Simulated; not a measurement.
# Al3P2: results and run times by method

Al3P2 has 5 atoms, and is taken here with a charge of +1 and with spin multiplicity 5, which need not be its ground state. A run at the MP2/def2-TZVP level (185 basis functions) finished in 4.8 s, on 4 threads of an Arm Neoverse V1, building on an earlier run. Every run below took under a minute.

Neighbour distances: P–P 2.26 Å, Al–P 2.34 to 2.77 Å, Al–Al 2.63 Å. Single points, run with an electronic-structure code. Settings: unrestricted; no search from other starts. Each one ran with 4 threads of an Arm Neoverse V1.

| Method | Basis | Energy (hartree) | Correlation energy (hartree) | Wall time | Notes |
| --- | --- | --- | --- | --- | --- |
| BLYP-D4 | def2-TZVP (185 functions) | −1409.77797 | – | 4.0 s | started from an earlier run |
| PBE-D4 | def2-TZVP (185 functions) | −1409.04751 | – | 4.1 s | started from an earlier run |
| B97M-V | def2-TZVP (185 functions) | −1409.38646 | – | 15 s | started from an earlier run |
| r²SCAN-D4 | def2-TZVP (185 functions) | −1409.61363 | – | 11 s | started from an earlier run |
| HF | STO-3G (45 functions) | −1390.61728 | – | 0.25 s |  |
| PBE0-D4 | def2-TZVP (185 functions) | −1409.15220 | – | 6.5 s | started from an earlier run |
| MP2 | def2-TZVP (185 functions) | −1407.41261 | −0.41762 | 4.8 s | 25 frozen orbitals; started from an earlier run |

No ratio to PBE-D4/def2-TZVP is drawn for the higher levels, because of a start from an earlier run.

The MP2/def2-TZVP run was launched with `dft run in.yaml --threads 4 --pin off --events-out ev --progress --plain --max-ram 4787MiB`.

Each time is the wall time of a single run on a host shared with other jobs, which makes it rough. The times of the program are those of a development build of December 2026. Results belong to these settings; their convergence is not shown here.
